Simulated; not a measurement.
# What r²SCAN and CCSD(T) cost for AlBGeH4Cl2

AlBGeH4Cl2 (SMILES [BH2][GeH2][Al]([Cl])[Cl]) has 9 atoms, and is taken here as neutral and with spin multiplicity 1. A run at the CCSD(T)/def2-SVP level (120 basis functions) needed 10 s, on 2 threads of an Intel Xeon 6975P-C (Granite Rapids). Every run below took under a minute.

Neighbour distances include: Al–Ge 2.47 Å, B–Ge 2.03 Å, Al–Cl 2.10 Å, Ge–H 1.54 Å. Single points, run with an electronic-structure code. Each run used 2 threads of an Intel Xeon 6975P-C (Granite Rapids).

| Method | Basis | Energy (hartree) | Correlation energy (hartree) | HOMO–LUMO gap (eV) | Dipole (D) | Wall time | Notes |
| --- | --- | --- | --- | --- | --- | --- | --- |
| PBE0 | def2-SVPD (168 functions) | −3265.85727 | – | 5.35 | 1.96 | 5.7 s | also forces |
| MP2 | def2-TZVPP (261 functions) | −3264.27294 | −0.80333 | – | – | 7.8 s | 25 frozen orbitals |
| CCSD(T) | def2-SVP (120 functions) | −3263.47892 | −0.70057 | – | – | 10 s | 25 frozen orbitals |

No ratio to PBE0/def2-SVPD is drawn for MP2/def2-TZVPP or CCSD(T)/def2-SVP, since the runs differ in settings.

Another geometry was used too. Neighbour distances include: Al–Ge 2.43 Å, B–Ge 1.99 Å, Al–Cl 2.03 Å, Ge–H 1.52 Å. Single point, computed with an electronic-structure code. Settings: def2-SVP (120 functions); no search from other starts. r²SCAN-D4 took 1.5 s on 2 threads of an Intel Xeon 6975P-C (Granite Rapids). Result: energy −3266.44485 hartree, HOMO–LUMO gap 4.07 eV.

The CCSD(T)/def2-SVP run was launched with `dft run input.yaml --threads 2 --pin off --max-ram 4350MiB --events-out events.jsonl --progress --plain --runs-dir runs`.

Times are wall-clock times, each measured once on a host shared with other jobs, which makes it rough. The times of the program are those of a development build of December 2026. Unless noted, its times include a search for a lower state from other starts. Results belong to these settings; their convergence is not shown here.
